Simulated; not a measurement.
What HF and r²SCAN cost for C2H7AlOS

C2H7AlOS (SMILES [CH3][Al]([OH])[CH2]S) has 12 atoms, and is taken here as neutral and with spin multiplicity 1. A run at the r²SCAN-D4/def2-SVP level (113 basis functions) finished in 3.6 s, on 2 threads of an Intel Xeon at 2.5 GHz (Skylake/Cascade Lake).

Neighbour distances include: C–S 1.84 Å, Al–O 1.64 Å, Al–C 1.99 to 2.03 Å, S–H 1.33 Å. Single points, computed with an electronic-structure code. Hardware for each run: 2 threads of an Intel Xeon at 2.5 GHz (Skylake/Cascade Lake).

Method     Basis                     Energy (hartree)  HOMO–LUMO gap (eV)  Wall time  Notes
r²SCAN-D4  def2-SVP (113 functions)  −795.86723        4.53                3.6 s      no search from other starts
HF         STO-3G (40 functions)     −784.94798        –                   0.54 s

No cost ratio is given, since the runs differ in settings.

The r²SCAN-D4/def2-SVP run was launched with:
    dft run input.yaml --threads 2 --pin off --max-ram 5220MiB --events-out events.jsonl --progress --plain --runs-dir runs

Times are wall-clock times, each measured once on a host shared with other jobs, which makes it rough. The times of the program are those of a development build of December 2026. Unless noted, its times include a search for a lower state from other starts. Results belong to these settings; their convergence is not shown here.
